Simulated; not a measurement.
# MgAlPNH2: results and run times by method

MgAlPNH2 (SMILES [MgH][Al+][N]=P) has 6 atoms, and is taken here with a charge of +1 and with spin multiplicity 1. A run at the r²SCAN-D4/def2-SVP level (78 basis functions) finished in 7.5 s, on 1 thread of an AMD EPYC (Zen 3).

Neighbour distances include: Mg–Al 2.66 Å, P–N 1.58 Å, Al–N 1.74 Å, P–H 1.44 Å. Single points, computed with an electronic-structure code. Hardware for each run: 1 thread of an AMD EPYC (Zen 3).

| Method | Basis | Energy (hartree) | Wall time | Notes |
| --- | --- | --- | --- | --- |
| r²SCAN-D4 | def2-SVP (78 functions) | −839.13038 | 7.5 s | no search from other starts |
| HF | STO-3G (34 functions) | −827.78878 | 1.0 s |  |

No ratio is drawn from the two times, since the runs differ in settings.

The r²SCAN-D4/def2-SVP run was launched with `dft run input.yaml --threads 1 --pin off --max-ram 2610MiB --events-out events.jsonl --progress --plain --runs-dir runs`.

Times are wall-clock times, each measured once on a shared host, where other jobs can slow it. The program was a development build of December 2026, and later builds may differ in speed. Unless noted, its times include a search for a lower state from other starts. Results belong to these settings; their convergence is not shown here.
